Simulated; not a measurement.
# Timings for B7P7: PBE, PBE0 and more

B7P7 has 14 atoms, and is taken here with a charge of −1 and with spin multiplicity 2. A run at the PBE0-D4/def2-TZVP level (476 basis functions) needed 5.0 s, on one NVIDIA H100 GPU and 2 threads of an AMD EPYC 7R13 (Zen 3).

Neighbour distances: P–P 2.24 to 2.29 Å, B–P 1.79 to 2.11 Å, B–B 1.70 to 1.94 Å. Single points, run with an electronic-structure code. Settings: def2-TZVP (476 functions); unrestricted; no search from other starts; density fitting. Each one ran with one NVIDIA H100 GPU and 2 threads of an AMD EPYC 7R13 (Zen 3).
- PBE-D4 (started from an earlier run): 4.0 s; energy −2562.43112 hartree
- LC-ωPBE (started from an earlier run): 6.5 s; energy −2562.74102 hartree
- PBE0-D4: 5.0 s; energy −2562.63447 hartree

No ratio to PBE-D4 is drawn for LC-ωPBE or PBE0-D4, because of different settings or a start from an earlier run.

The PBE0-D4 run was launched with `dft run in.yaml --threads 2 --pin off --events-out ev --progress --plain --max-ram 22528MiB --backend cuda --devices 0, --max-vram 18GiB`.

Each time is the wall time of a single run on a host shared with other jobs, which makes it rough. Other jobs may have used the GPU too. The times of the program are those of a development build of December 2026. The results hold for the settings shown, and need not be converged.
